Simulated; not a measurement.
# The cost of calculations on RhTe2

The system is a crystal of composition RhTe2. A run at the r²SCAN level (12 atoms, 5×5×5 k mesh) finished in 4.2 min, on 1 thread of an Arm Neoverse V1, building on an earlier run. Every run below took under five minutes.

Starting cell: 12 atoms, space group Pa-3, edges of 6.441 Å, angles of 90°, 22.27 Å³ per atom. Relaxation of cell and atoms, run with an electronic-structure code. Settings: plane waves to 420 eV with PAW; a 4×4×4 k mesh; no spin polarisation. PBE took 2.6 min on 1 thread of an Intel Xeon at 2.7 GHz. Result: relaxed volume 23.20 Å³/atom, no gap.

Another cell: 12 atoms, space group Pa-3, edges of 6.412 Å, angles of 90°, 21.97 Å³ per atom. Single point with forces, stress, bands on a path, DOS, Bader charges, populations and fields on a grid, computed with an electronic-structure code. Settings: plane waves to 500 eV with PAW; a 5×5×5 k mesh; no spin polarisation; started from an earlier run. r²SCAN took 4.2 min on 1 thread of an Arm Neoverse V1. Result: no gap, pressure 9.1 GPa, largest force 2.638 eV/Å.

The forces show that the atoms are well away from equilibrium.

The r²SCAN run was launched with `dft run input.yaml --threads 1 --pin off --max-ram 2560MiB --backend cpu --events-out ev --progress --plain --runs-dir out`.

Each time is the wall time of a single run on a host shared with other jobs, which makes it rough. The times of the program are those of a development build of December 2026. Results belong to these settings; their convergence is not shown here.
